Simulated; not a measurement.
# What r²SCAN and CCSD(T) cost for CH3GeO

CH3GeO (SMILES [O-][CH]=[GeH2]) has 6 atoms, and is taken here with a charge of −1 and with spin multiplicity 1. A run at the CCSD(T)/def2-SVPD level (105 basis functions) finished in 21 s, on 2 threads of an Intel Xeon at 2.5 GHz (Skylake/Cascade Lake). Every run below took under a minute.

Neighbour distances: Ge–C 2.00 Å, C–O 1.22 Å, Ge–H 1.59 to 1.60 Å, C–H 1.14 Å. Single points, run with an electronic-structure code. Each one ran with 2 threads of an Intel Xeon at 2.5 GHz (Skylake/Cascade Lake).
- PBE0 (def2-TZVPD, 158 functions; also forces): 7.5 s; energy −2191.79137 hartree, HOMO–LUMO gap 4.49 eV
- MP2 (def2-TZVPPD, 182 functions; 11 frozen orbitals): 10 s; energy −2190.52720 hartree, correlation energy −0.66421 hartree
- CCSD(T) (def2-SVPD, 105 functions; 11 frozen orbitals): 21 s; energy −2190.08436 hartree, correlation energy −0.61544 hartree

No ratio to PBE0/def2-TZVPD is drawn for MP2/def2-TZVPPD or CCSD(T)/def2-SVPD, since the runs differ in settings.

Another geometry was used too. Neighbour distances: Ge–C 1.99 Å, C–O 1.23 Å, Ge–H 1.62 to 1.64 Å, C–H 1.14 Å. Single point, run with an electronic-structure code. Settings: def2-SVPD (105 functions); no search from other starts. r²SCAN-D4 took 2.5 s on 2 threads of an Intel Xeon at 2.5 GHz (Skylake/Cascade Lake). Result: energy −2191.72901 hartree.

The CCSD(T)/def2-SVPD run was launched with `dft run input.yaml --threads 2 --pin off --max-ram 4350MiB --events-out events.jsonl --progress --plain --runs-dir runs`.

Each time is the wall time of a single run on a shared host, where other jobs can slow it. The program was a development build of December 2026, and later builds may differ in speed. Unless noted, its times include a search for a lower state from other starts. Results belong to these settings; their convergence is not shown here.
